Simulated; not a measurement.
# Ti4Si at 7 levels of theory: results, times and hardware

Ti4Si has 5 atoms, and is taken here as neutral and with spin multiplicity 3, which need not be its ground state. A run at the MP2/def2-TZVP level (217 basis functions) took 89 s, on 4 threads of an Arm Neoverse V2, building on an earlier run. Every run below took under five minutes.

Neighbour distances: Ti–Ti 2.34 to 2.63 Å, Ti–Si 2.43 to 2.49 Å. Single points, computed with an electronic-structure code. Settings: unrestricted; no search from other starts. Each one ran with 4 threads of an Arm Neoverse V2.

| Method | Basis | Energy (hartree) | Correlation energy (hartree) | Wall time | Notes |
| --- | --- | --- | --- | --- | --- |
| BLYP-D4 | def2-TZVP (217 functions) | −3687.36071 | – | 17 s | started from an earlier run |
| PBE-D4 | def2-TZVP (217 functions) | −3686.23707 | – | 11 s | started from an earlier run |
| r²SCAN-D4 | def2-TZVP (217 functions) | −3687.05090 | – | 77 s | started from an earlier run |
| HF | STO-3G (81 functions) | −3644.23612 | – | 8.5 s |  |
| PBE0-D4 | def2-TZVP (217 functions) | −3686.22046 | – | 38 s | started from an earlier run |
| ωB97X-V | def2-TZVP (217 functions) | −3686.49864 | – | 3.4 min | started from an earlier run |
| MP2 | def2-TZVP (217 functions) | −3683.64382 | −1.31313 | 89 s | 25 frozen orbitals; started from an earlier run |

No ratio to PBE-D4/def2-TZVP is drawn for the higher levels, because of a start from an earlier run. ⟨S²⟩ of the unrestricted determinant reaches 6.71, against 2.00 for a pure spin state.

The MP2/def2-TZVP run was launched with `dft run in.yaml --threads 4 --pin off --events-out ev --progress --plain --max-ram 4787MiB`.

Each time is the wall time of a single run on a shared host, where other jobs can slow it. The program was a development build of December 2026, and later builds may differ in speed. Results belong to these settings; their convergence is not shown here.
